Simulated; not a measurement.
# How long does r²SCAN take for TlO4Cl?

The system is a crystal of composition TlO4Cl. A run at the r²SCAN level (12 atoms, 6×6×6 k mesh) finished in 53 s, on 1 thread of an Intel Xeon Platinum 8259CL (Cascade Lake). Every run below took under five minutes.

Starting cell: 12 atoms, space group I4_1/a, edges of 7.234 Å, angles of 135.3°, 135.3° and 65°, 15.38 Å³ per atom. Relaxation of cell and atoms, run with an electronic-structure code. Settings: plane waves to 420 eV with PAW; a 4×4×4 k mesh; no spin polarisation. PBE took 1.9 min on 1 thread of an Intel Xeon Platinum 8259CL (Cascade Lake). Result: relaxed volume 17.84 Å³/atom, gap 4.40 eV.

Another cell: 12 atoms, space group I4_1/a, edges of 8.248 Å, angles of 141.3°, 141.3° and 55.8°, 18.11 Å³ per atom. Single point with forces and stress, run with an electronic-structure code. Settings: plane waves to 500 eV with PAW; a 6×6×6 k mesh; no spin polarisation. r²SCAN took 53 s on 1 thread of an Intel Xeon Platinum 8259CL (Cascade Lake). Result: gap 4.99 eV, pressure −3.7 GPa, largest force 0.734 eV/Å.

The forces show that the atoms are well away from equilibrium.

The r²SCAN run was launched with `dft run input.yaml --threads 1 --pin off --max-ram 2560MiB --backend cpu --events-out ev --progress --plain --runs-dir out`.

Each time is the wall time of a single run on a shared host, where other jobs can slow it. The program was a development build of December 2026, and later builds may differ in speed. Gaps are read on the k mesh, which can miss the band edges. The results hold for the settings shown, and need not be converged.
